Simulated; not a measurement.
# How long does HSE06 take for MoAl31N32?

The system is a supercell of composition MoAl31N32. A run at the HSE06 level (64 atoms, 1×1×1 shifted k mesh) finished in 22 s, on one NVIDIA GB300 GPU and 8 threads of an Arm Neoverse V2.

Cell: 64 atoms, edges of 8.755 Å, angles of 90°, 10.49 Å³ per atom. Single point with forces, populations and analysis of states, computed with an electronic-structure code. Settings: plane waves to 420 eV with PAW; a 1×1×1 shifted k mesh; spin-polarised; symmetry off; total moment held. HSE06 took 22 s on one NVIDIA GB300 GPU and 8 threads of an Arm Neoverse V2. Result: gap 1.39 eV, largest force 0.328 eV/Å, net moment 1.00 μB.

Starting cell: 64 atoms, edges of 8.755 Å, angles of 90°, 10.49 Å³ per atom. Its atoms' positions may differ from those above. Relaxation of the atoms, run with an electronic-structure code. Further output: populations. Settings: plane waves to 420 eV with PAW; a 1×1×1 shifted k mesh; spin-polarised; symmetry off. PBEsol took 53 s on 7 threads of an Arm Neoverse V2. Result: gap 0.66 eV, net moment 3.00 μB.

The HSE06 run was launched with `dft run in.yaml --threads 8 --pin off --max-ram 118750MiB --runs-dir r --events-out ev --progress --plain --backend cuda --devices 0,`.

Each time is the wall time of a single run on a shared host, where other jobs can slow it. Other jobs may have used the GPU too. The times of the program are those of a development build of December 2026. With spin, its times can include a search for a lower state. Gaps lie between the cell's highest filled and lowest empty level on the k mesh. The 1×1×1 mesh is coarse, and a denser one would cost more. The results hold for the settings shown, and need not be converged.
